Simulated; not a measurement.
# What HF and r²SCAN cost for C4H8F

C4H8F has 13 atoms, and is taken here with a charge of +1 and with spin multiplicity 1. A run at the r²SCAN-D4/def2-SVP level (110 basis functions) needed 2.2 s, on 2 threads of an Intel Xeon at 2.7 GHz.

Neighbour distances: C–F 1.36 Å, C–C 1.42 to 1.78 Å, C–H 1.08 to 1.10 Å. Single points, computed with an electronic-structure code. Each one ran with 2 threads of an Intel Xeon at 2.7 GHz.

| Method | Basis | Energy (hartree) | Wall time | Notes |
| --- | --- | --- | --- | --- |
| r²SCAN-D4 | def2-SVP (110 functions) | −256.40364 | 2.2 s | no search from other starts |
| HF | STO-3G (33 functions) | −252.01862 | 0.32 s |  |

No ratio is drawn from the two times, since the runs differ in settings.

The r²SCAN-D4/def2-SVP run was launched with `dft run input.yaml --threads 2 --pin off --max-ram 4350MiB --events-out events.jsonl --progress --plain --runs-dir runs`.

Each time is the wall time of a single run on a shared host, where other jobs can slow it. The times of the program are those of a development build of December 2026. Unless noted, its times include a search for a lower state from other starts. The results hold for the settings shown, and need not be converged.
